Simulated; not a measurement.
# C2H7MoNO2: results and run times by method

C2H7MoNO2 has 13 atoms, and is taken here with a charge of −1 and with spin multiplicity 2. A run at the B2PLYP/x2c-TZVPPall level (332 basis functions) finished in 6.1 min, on 4 threads of an Arm Neoverse V2. Every run below took under ten minutes.

Neighbour distances include: Mo–O 1.68 to 1.88 Å, Mo–N 1.72 Å, Mo–C 2.11 Å, C–N 1.42 Å. Single points with forces, run with an electronic-structure code. Settings: unrestricted. Hardware for each run: 4 threads of an Arm Neoverse V2.
- BLYP (def2-mTZVPP, 178 functions; core potential): 9.0 s; energy −353.93448 hartree
- B2PLYP (x2c-TZVPPall, 332 functions; 19 frozen orbitals): 6.1 min; energy −4333.86858 hartree

No cost ratio is given, since the runs differ in settings.

Neighbour distances include: Mo–O 1.68 to 1.88 Å, Mo–N 1.72 Å, Mo–C 2.11 Å, C–N 1.42 Å. Single point, run with an electronic-structure code. Settings: def2-SVPD (196 functions); unrestricted; no search from other starts; core potential. PBE0 took 13 s on 2 threads of an Arm Neoverse V2. Result: energy −353.38699 hartree.

The B2PLYP/x2c-TZVPPall run was launched with `dft run in.yaml --threads 4 --pin off --events-out ev --progress --plain --max-ram 11315MiB`.

Each time is the wall time of a single run on a host shared with other jobs, which makes it rough. The program was a development build of December 2026, and later builds may differ in speed. Unless noted, its times include a search for a lower state from other starts. The results hold for the settings shown, and need not be converged.
